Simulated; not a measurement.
# What HF and r²SCAN cost for AlBH2F2

AlBH2F2 (SMILES F[BH2-][Al+][F]) has 6 atoms, and is taken here as neutral and with spin multiplicity 1. A run at the r²SCAN-D4/def2-SVP level (70 basis functions) needed 1.8 s, on 1 thread of an Arm Neoverse V1. Every run below took under ten seconds.

Neighbour distances: Al–F 1.65 Å, Al–B 2.09 Å, B–F 1.40 Å, B–H 1.19 Å. Single points, computed with an electronic-structure code. Each run used 1 thread of an Arm Neoverse V1.

| Method | Basis | Energy (hartree) | Wall time | Notes |
| --- | --- | --- | --- | --- |
| r²SCAN-D4 | def2-SVP (70 functions) | −467.85076 | 1.8 s | no search from other starts |
| HF | STO-3G (26 functions) | −460.66429 | 0.12 s |  |

No ratio is drawn from the two times, since the runs differ in settings.

The r²SCAN-D4/def2-SVP run was launched with `dft run input.yaml --threads 1 --pin off --max-ram 2610MiB --events-out events.jsonl --progress --plain --runs-dir runs`.

Each time is the wall time of a single run on a host shared with other jobs, which makes it rough. The times of the program are those of a development build of December 2026. Unless noted, its times include a search for a lower state from other starts. The results hold for the settings shown, and need not be converged.
